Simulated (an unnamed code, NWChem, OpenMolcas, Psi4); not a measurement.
How long does CCSD take for CH3Cl3Si?

CH3Cl3Si has 8 atoms, and is taken here with a charge of +1 and with spin multiplicity 2. A run at the CCSD/cc-pVDZ level (101 basis functions) needed 79 s in Psi4, on 1 thread of an AMD EPYC 9R45 (Zen 5).

Neighbour distances: Si–Cl 2.04 Å, Si–C 1.84 Å, C–H 1.09 Å. Single points, run with the unnamed code. Settings: cc-pVDZ (101 functions); unrestricted. Each run used 1 thread of an Arm Neoverse V1.

Method    Energy (hartree)  Correlation energy (hartree)  Notes
PBE       −1709.01869       –
SVWN5     −1703.80569       –
r²SCAN    −1709.64511       –
HF        −1706.81881       –
B3LYP     −1709.83382       –
HSE06     −1709.12294       –
PBE0      −1709.15348       –
PBE-QIDH  −1708.71767       –                             21 frozen orbitals
MP2       −1707.43201       −0.61320                      21 frozen orbitals
RPA@PBE0  −1707.73563       −0.96040                      21 frozen orbitals

No ratio to PBE is drawn for the higher levels, because of searches for a lower state.

The geometry is the same as above. Single points, computed with Psi4 1.11. Settings: cc-pVDZ (101 functions); unrestricted.

Method      Energy (hartree)  Correlation energy (hartree)  Wall time  Hardware                                             Notes
TPSS        −1709.87602       –                             4.6 min    1 thread, Intel Xeon 6975P-C (Granite Rapids)        also forces
HF          −1706.80166       –                             84 s       1 thread, Intel Xeon Platinum 8175M (Skylake)
ωB97M-V     −1709.65521       –                             6.5 min    1 thread, Intel Xeon Platinum 8259CL (Cascade Lake)
DSD-PBEP86  −1708.35985       –                             52 s       1 thread, Intel Xeon 6975P-C (Granite Rapids)        21 frozen orbitals; density fitting for correlation
MP2         −1707.44883       −0.64717                      2.2 min    1 thread, Intel Xeon Platinum 8175M (Skylake)        21 frozen orbitals
MP3         −1707.49903       −0.69738                      51 s       1 thread, Intel Xeon 6975P-C (Granite Rapids)        21 frozen orbitals
CCSD        −1707.49993       −0.69827                      79 s       1 thread, AMD EPYC 9R45 (Zen 5)                      21 frozen orbitals

No ratio to TPSS is drawn for the higher levels, since the runs differ in hardware or settings. MP2 gives 93 % of the correlation energy of CCSD.

The geometry is the same as above. Single points, run with NWChem 7.3.0. Settings: cc-pVDZ (101 functions); unrestricted.

Method  Energy (hartree)  Correlation energy (hartree)  Notes
SVWN5   −1703.80395       –
HF      −1706.81076       –
PBE0    −1709.15020       –
B2PLYP  −1709.15302       –                             21 frozen orbitals
MP2     −1707.43929       −0.62853                      21 frozen orbitals

No ratio to SVWN5 is drawn for PBE0, B2PLYP or MP2, because of different hardware or settings or possibly different loads on the hosts.

The geometry is the same as above. Single points, run with OpenMolcas 26.06. Settings: cc-pVDZ (101 functions); unrestricted. Each one ran with 1 thread of an Arm Neoverse V2.

Method  Energy (hartree)
PBE     −1709.01365
r²SCAN  −1709.64116
HF      −1706.81076
PBE0    −1709.15295

The CCSD run was launched with:
    python job.py

Each time is the wall time of a single run on a shared host, where other jobs can slow it. The unnamed code was a development build of December 2026. The results hold for the settings shown, and need not be converged.
